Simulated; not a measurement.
How long does CCSD(T) take for C4H6S?

C4H6S (SMILES CCC1=CS1) has 11 atoms, and is taken here as neutral and with spin multiplicity 1. A run at the CCSD(T)/def2-TZVPP level (250 basis functions) took 1.8 min, on 4 threads of an Arm Neoverse V2.

Neighbour distances: C–S 1.83 to 1.84 Å, C–C 1.28 to 1.52 Å, C–H 1.07 to 1.10 Å. Single points, computed with an electronic-structure code. Hardware for each run: 4 threads of an Arm Neoverse V2.

Method     Basis                       Energy (hartree)  Correlation energy (hartree)  HOMO–LUMO gap (eV)  Dipole (D)  Wall time  Notes
PBE-D4     def2-TZVPP (250 functions)  −553.83690        –                             3.02                2.94        1.9 s      also forces
r²SCAN-D4  def2-TZVPP (250 functions)  −554.08622        –                             3.39                3.11        3.7 s      also forces
B3LYP-D4   def2-TZVPP (250 functions)  −554.24569        –                             4.77                2.94        3.5 s      also forces
PBE0-D4    def2-TZVPP (250 functions)  −553.88569        –                             5.21                –           2.1 s
ωB97X-V    def2-TZVPP (250 functions)  −554.10270        –                             9.84                –           6.0 s
B2PLYP     def2-TZVPP (250 functions)  −553.93664        –                             –                   –           4.4 s      9 frozen orbitals
MP2        def2-QZVPP (478 functions)  −553.37978        −0.89041                      –                   –           22 s       9 frozen orbitals
CCSD(T)    def2-TZVPP (250 functions)  −553.38745        −0.91666                      –                   –           1.8 min    9 frozen orbitals

At the same numerical settings on the same kind of machine, r²SCAN-D4/def2-TZVPP took about 1.9 times as long as PBE-D4/def2-TZVPP, and B3LYP-D4/def2-TZVPP about 1.8 times. No ratio to PBE-D4/def2-TZVPP is drawn for the other higher levels, since the runs differ in settings.

The CCSD(T)/def2-TZVPP run was launched with:
    dft run in.yaml --threads 4 --pin off --events-out ev --progress --plain --max-ram 10444MiB

Each time is the wall time of a single run on a shared host, where other jobs can slow it. The times of the program are those of a development build of December 2026. Unless noted, its times include a search for a lower state from other starts. The results hold for the settings shown, and need not be converged.
